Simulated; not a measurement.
# Si2N2H8O: results and run times by method

Si2N2H8O (SMILES N[SiH2]N[SiH2]O) has 13 atoms, and is taken here as neutral and with spin multiplicity 1. A run at the CCSD(T)/def2-TZVPP level (289 basis functions) finished in 4.4 min, on 4 threads of an Arm Neoverse V1.

Neighbour distances include: Si–O 1.65 Å, Si–N 1.71 to 1.72 Å, Si–H 1.48 to 1.49 Å, O–H 0.96 Å. Single points, computed with an electronic-structure code. Hardware for each run: 4 threads of an Arm Neoverse V1.

| Method | Basis | Energy (hartree) | Correlation energy (hartree) | HOMO–LUMO gap (eV) | Dipole (D) | Wall time | Notes |
| --- | --- | --- | --- | --- | --- | --- | --- |
| PBE-D4 | def2-TZVPP (289 functions) | −768.24870 | – | 5.68 | 2.59 | 3.2 s | also forces |
| r²SCAN-D4 | def2-TZVPP (289 functions) | −768.61888 | – | 6.51 | 2.61 | 6.0 s | also forces |
| PBE0-D4 | def2-TZVPP (289 functions) | −768.31861 | – | 7.90 | – | 4.1 s |  |
| ωB97M-V | def2-TZVPP (289 functions) | −768.65506 | – | 11.66 | 2.59 | 15 s | also forces |
| ωB97X-V | def2-TZVPP (289 functions) | −768.61740 | – | 12.19 | – | 11 s |  |
| B2PLYP | def2-TZVPP (289 functions) | −768.39353 | – | – | – | 7.5 s | 13 frozen orbitals |
| MP2 | def2-QZVPP (551 functions) | −767.55746 | −0.98583 | – | – | 30 s | 13 frozen orbitals |
| CCSD(T) | def2-TZVPP (289 functions) | −767.53845 | −0.99546 | – | – | 4.4 min | 13 frozen orbitals |

At the same numerical settings on the same kind of machine, r²SCAN-D4/def2-TZVPP took about 1.9 times as long as PBE-D4/def2-TZVPP, and ωB97M-V/def2-TZVPP about 4.8 times. No ratio to PBE-D4/def2-TZVPP is drawn for the other higher levels, since the runs differ in settings.

The CCSD(T)/def2-TZVPP run was launched with `dft run in.yaml --threads 4 --pin off --events-out ev --progress --plain --max-ram 10444MiB`.

Each time is the wall time of a single run on a host shared with other jobs, which makes it rough. The program was a development build of December 2026, and later builds may differ in speed. Unless noted, its times include a search for a lower state from other starts. The results hold for the settings shown, and need not be converged.
